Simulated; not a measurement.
# Ga4N4H4Cl4: results and run times by method

Ga4N4H4Cl4 has 16 atoms, and is taken here as neutral and with spin multiplicity 3, which need not be its ground state. A run at the PBE0-D4/def2-TZVP level (488 basis functions) needed 14 s, on one NVIDIA H100 GPU and 2 threads of an AMD EPYC 7R13 (Zen 3). Every run below took under a minute.

Neighbour distances: Ga–Ga 2.85 Å, Ga–Cl 2.16 Å, Ga–N 1.99 Å, N–H 1.03 Å. Single points, computed with an electronic-structure code. Settings: def2-TZVP (488 functions); unrestricted; no search from other starts; density fitting. Hardware for each run: one NVIDIA H100 GPU and 2 threads of an AMD EPYC 7R13 (Zen 3).

| Method | Energy (hartree) | Wall time | Notes |
| --- | --- | --- | --- |
| PBE-D4 | −9759.98292 | 9.5 s | started from an earlier run |
| r²SCAN-D4 | −9761.85946 | 13 s | started from an earlier run |
| PBE0-D4 | −9760.26534 | 14 s |  |

No ratio to PBE-D4 is drawn for r²SCAN-D4 or PBE0-D4, because of different settings or a start from an earlier run.

The PBE0-D4 run was launched with `dft run in.yaml --threads 2 --pin off --events-out ev --progress --plain --max-ram 32768MiB --backend cuda --devices 0, --max-vram 18GiB`.

Each time is the wall time of a single run on a host shared with other jobs, which makes it rough. Other jobs may have used the GPU too. The program was a development build of December 2026, and later builds may differ in speed. The results hold for the settings shown, and need not be converged.
